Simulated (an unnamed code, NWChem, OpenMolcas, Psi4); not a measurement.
WO3: results and run times by method

WO3 has 4 atoms, and is taken here as neutral and with spin multiplicity 3, which need not be its ground state. A run at the CCSD(T)/def2-TZVPP level (149 basis functions) took 2.1 min in the unnamed code, on 4 threads of an Arm Neoverse V2, building on an earlier run.

Neighbour distances: W–O 1.71 to 1.90 Å. Single points, run with the unnamed code. Settings: unrestricted; no search from other starts; core potential; started from an earlier run. Each run used 4 threads of an Arm Neoverse V2.

Method      Basis                       Energy (hartree)  Correlation energy (hartree)  Wall time  Notes
PBE-D4      def2-TZVP (133 functions)   −292.72852        –                             1.7 s
r²SCAN-D4   def2-TZVP (133 functions)   −292.83540        –                             7.0 s
LC-ωPBE     def2-TZVP (133 functions)   −292.74945        –                             3.9 s
PBE0-D4     def2-TZVP (133 functions)   −292.63793        –                             3.4 s
r²SCAN0-D4  def2-TZVP (133 functions)   −292.71464        –                             8.0 s
PBE-QIDH    def2-TZVP (133 functions)   −292.47289        –                             3.7 s      3 frozen orbitals
MP2         def2-TZVP (133 functions)   −292.16370        −1.06922                      1.4 s      3 frozen orbitals
RPA@PBE     def2-TZVP (133 functions)   −292.55527        −1.57452                      3.3 s      3 frozen orbitals
CCSD(T)     def2-TZVPP (149 functions)  −292.25640        −1.15230                      2.1 min    3 frozen orbitals

No ratio to PBE-D4/def2-TZVP is drawn for the higher levels, because of different settings or a start from an earlier run.

Another geometry was used too. Neighbour distances: W–O 1.72 Å. Single points, computed with Psi4 1.11. Settings: def2-SVPD (104 functions); unrestricted; core potential.

Method  Energy (hartree)  Correlation energy (hartree)  Dipole (D)  Notes
BLYP    −292.60183        –                             2.07        also forces
TPSS    −292.65655        –                             2.08        also forces
HF      −290.76444        –                             3.66        also forces
PBE0    −292.33960        –                             2.64        also forces
B2PLYP  −292.26688        –                             –           3 frozen orbitals; density fitting for correlation
MP2     −291.66567        −0.90123                      –           3 frozen orbitals
MP3     −291.59450        −0.83005                      –           3 frozen orbitals

⟨S²⟩ of the unrestricted determinant reaches 2.24, against 2.00 for a pure spin state.

The geometry is the same as just above. Single points, computed with OpenMolcas 26.06. Settings: def2-SVPD (104 functions); unrestricted; core potential. Each run used 1 thread of an Arm Neoverse V2.

Method  Energy (hartree)  Dipole (D)
PBE     −292.44510        1.99
r²SCAN  −292.53929        2.19
HF      −290.74418        3.15
PBE0    −292.33918        2.39

⟨S²⟩ of the unrestricted determinant reaches 2.36, against 2.00 for a pure spin state.

The geometry is the same as just above. Single points, computed with NWChem 7.3.0. Settings: def2-SVPD (104 functions); unrestricted; core potential. Each one ran with 1 thread of an Intel Xeon 6975P-C (Granite Rapids).

Method  Energy (hartree)  Correlation energy (hartree)  Dipole (D)  Notes
HF      −290.76443        –                             3.66
ωB97X   −292.50961        –                             2.53
B2PLYP  −292.26424        –                             –           3 frozen orbitals
MP2     −291.66567        −0.90124                      –           3 frozen orbitals

⟨S²⟩ of the unrestricted determinant reaches 2.24, against 2.00 for a pure spin state.

The CCSD(T)/def2-TZVPP run was launched with:
    dft run in.yaml --threads 4 --pin off --events-out ev --progress --plain --max-ram 3916MiB

Each time is the wall time of a single run on a host shared with other jobs, which makes it rough. The times of the unnamed code are those of a development build of December 2026. Results belong to these settings; their convergence is not shown here.
